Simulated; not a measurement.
# How long does PBE0 take for C5H9NO?

C5H9NO (SMILES NC1CCC(=O)C1) has 16 atoms, and is taken here as neutral and with spin multiplicity 3, which need not be its ground state. A run at the PBE0/def2-SVPD level (215 basis functions) needed 14 s, on 2 threads of an Arm Neoverse V2. Every run below took under a minute.

Neighbour distances include: C–O 1.21 Å, C–N 1.45 Å, C–C 1.53 to 1.56 Å, N–H 1.03 Å. Single point, run with an electronic-structure code. Settings: def2-SVPD (215 functions); unrestricted. PBE0 took 14 s on 2 threads of an Arm Neoverse V2. Result: energy −325.20256 hartree.

Another geometry was used too. Neighbour distances include: C–O 1.20 Å, C–N 1.45 Å, C–C 1.51 to 1.55 Å, N–H 1.01 to 1.02 Å. Single point, run with an electronic-structure code. Settings: def2-SVP (143 functions); unrestricted; no search from other starts. r²SCAN-D4 took 6.6 s on 2 threads of an Arm Neoverse V2. Result: energy −325.36370 hartree.

The PBE0/def2-SVPD run was launched with `dft run input.yaml --threads 2 --pin off --max-ram 5220MiB --events-out events.jsonl --progress --plain --runs-dir runs`.

Times are wall-clock times, each measured once on a host shared with other jobs, which makes it rough. The times of the program are those of a development build of December 2026. Unless noted, its times include a search for a lower state from other starts. The results hold for the settings shown, and need not be converged.
